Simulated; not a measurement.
# The cost of calculations on C4H7ClF2

C4H7ClF2 (SMILES CC(Cl)C(C)(F)F) has 14 atoms, and is taken here as neutral and with spin multiplicity 1. A run at the CCSD(T)/def2-SVP level (137 basis functions) needed 32 s, on 4 threads of an Arm Neoverse V1.

Neighbour distances: C–Cl 1.81 Å, C–F 1.37 to 1.38 Å, C–C 1.50 to 1.53 Å, C–H 1.10 Å. Single points, run with an electronic-structure code. Each one ran with 4 threads of an Arm Neoverse V1.

| Method | Basis | Energy (hartree) | Correlation energy (hartree) | Wall time | Notes |
| --- | --- | --- | --- | --- | --- |
| MP2 | def2-TZVPP (326 functions) | −815.47256 | −1.37345 | 9.3 s | 11 frozen orbitals |
| CCSD(T) | def2-SVP (137 functions) | −814.67658 | −1.15606 | 32 s | 11 frozen orbitals |

No cost ratio is given, since the runs differ in settings.

Another geometry was used too. Neighbour distances: C–Cl 1.79 Å, C–F 1.36 to 1.37 Å, C–C 1.52 to 1.54 Å, C–H 1.09 Å. Single point, computed with an electronic-structure code. Settings: def2-SVP (137 functions); no search from other starts. r²SCAN-D4 took 2.2 s on 4 threads of an Arm Neoverse V1. Result: energy −815.92298 hartree.

The CCSD(T)/def2-SVP run was launched with `dft run input.yaml --threads 4 --pin off --max-ram 7830MiB --events-out events.jsonl --progress --plain --runs-dir runs`.

Each time is the wall time of a single run on a host shared with other jobs, which makes it rough. The program was a development build of December 2026, and later builds may differ in speed. Unless noted, its times include a search for a lower state from other starts. The results hold for the settings shown, and need not be converged.
